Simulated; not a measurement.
How long does CCSD(T) take for C3H4BClN2?

C3H4BClN2 (SMILES Bn1ccnc1Cl) has 11 atoms, and is taken here as neutral and with spin multiplicity 1. A run at the CCSD(T)/def2-SVP level (122 basis functions) took 58 s, on 2 threads of an AMD EPYC (Zen 3). Every run below took under a minute.

Neighbour distances include: C–Cl 1.72 Å, C–N 1.30 to 1.41 Å, C–C 1.37 Å, B–N 1.43 Å. Single points, computed with an electronic-structure code. Each run used 2 threads of an AMD EPYC (Zen 3).

Method   Basis                       Energy (hartree)  Correlation energy (hartree)  Wall time  Notes
MP2      def2-TZVPP (284 functions)  −710.27541        −1.15641                      42 s       11 frozen orbitals
CCSD(T)  def2-SVP (122 functions)    −709.68991        −1.00869                      58 s       11 frozen orbitals

No ratio is drawn from the two times, since the runs differ in settings.

Another geometry was used too. Neighbour distances include: C–Cl 1.69 Å, C–N 1.29 to 1.39 Å, C–C 1.35 Å, B–N 1.42 Å. Single point, run with an electronic-structure code. Settings: def2-SVP (122 functions); no search from other starts. r²SCAN-D4 took 7.0 s on 2 threads of an AMD EPYC (Zen 3). Result: energy −710.77938 hartree, HOMO–LUMO gap 3.58 eV.

The CCSD(T)/def2-SVP run was launched with:
    dft run input.yaml --threads 2 --pin off --max-ram 5220MiB --events-out events.jsonl --progress --plain --runs-dir runs

Each time is the wall time of a single run on a shared host, where other jobs can slow it. The times of the program are those of a development build of December 2026. Unless noted, its times include a search for a lower state from other starts. Results belong to these settings; their convergence is not shown here.
